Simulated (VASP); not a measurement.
# How long does PBE0 take for Sc3Ga?

The system is a crystal of composition Sc3Ga. A run at the PBE0 level (8 atoms, 2×2×2 k mesh) needed 50 min in VASP, with 1 MPI rank on an AMD EPYC (Zen 3).

Cell: 8 atoms, space group Pm-3n, edges of 5.359 Å, angles of 90°, 19.24 Å³ per atom. Single points, run with VASP 6.6.1. Settings: no spin polarisation.

| Method | Basis | k mesh | Gap (eV) | Pressure (GPa) | Wall time | Hardware |
| --- | --- | --- | --- | --- | --- | --- |
| PBE | PAW (Ga_d, Sc_sv), 500 eV | 5×5×5 | none | 7.6 | 69 s | 1 MPI rank, AMD EPYC (Zen 5) |
| PBE0 | PAW (Ga_d, Sc_sv), 400 eV | 2×2×2 | none | 9.8 | 50 min | 1 MPI rank, AMD EPYC (Zen 3) |

No ratio is drawn from the two times, since the runs differ in hardware and settings. The time of PBE0 includes a first step with PBE, which took 46 s.

Each step of the PBE0 run was launched with `mpirun -np 1 vasp_std > vasp.out`.

Each time is the wall time of a single run on a host shared with other jobs, which makes it rough. The 2×2×2 mesh is coarse, and a denser one would cost more. The results hold for the settings shown, and need not be converged.
